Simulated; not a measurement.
# Sn19H28 at 2 levels of theory: results, times and hardware

Sn19H28 has 47 atoms, and is taken here as neutral and with spin multiplicity 3, which need not be its ground state. A run at the PBE0-D4/def2-SVP level (634 basis functions) finished in 52 s, on one NVIDIA H100 GPU and 5 threads of an AMD EPYC 7R13 (Zen 3). Every run below took under five minutes.

Neighbour distances: Sn–Sn 2.81 to 2.83 Å, Sn–H 1.73 to 1.75 Å. Single points, computed with an electronic-structure code. Settings: def2-SVP (634 functions); unrestricted; no search from other starts; density fitting; core potential. Each run used one NVIDIA H100 GPU and 5 threads of an AMD EPYC 7R13 (Zen 3).
- PBE-D4 (started from an earlier run): 76 s; energy −4088.70139 hartree
- PBE0-D4: 52 s; energy −4088.91465 hartree

No cost ratio is given, since the runs differ in settings. A busy host probably lengthened the run of PBE0-D4.

The PBE0-D4 run was launched with `dft run in.yaml --threads 5 --pin off --events-out ev --progress --plain --max-ram 66560MiB --backend cuda --devices 0, --max-vram 37GiB`.

Each time is the wall time of a single run on a shared host, where other jobs can slow it. Other jobs may have used the GPU too. The times of the program are those of a development build of December 2026. The results hold for the settings shown, and need not be converged.
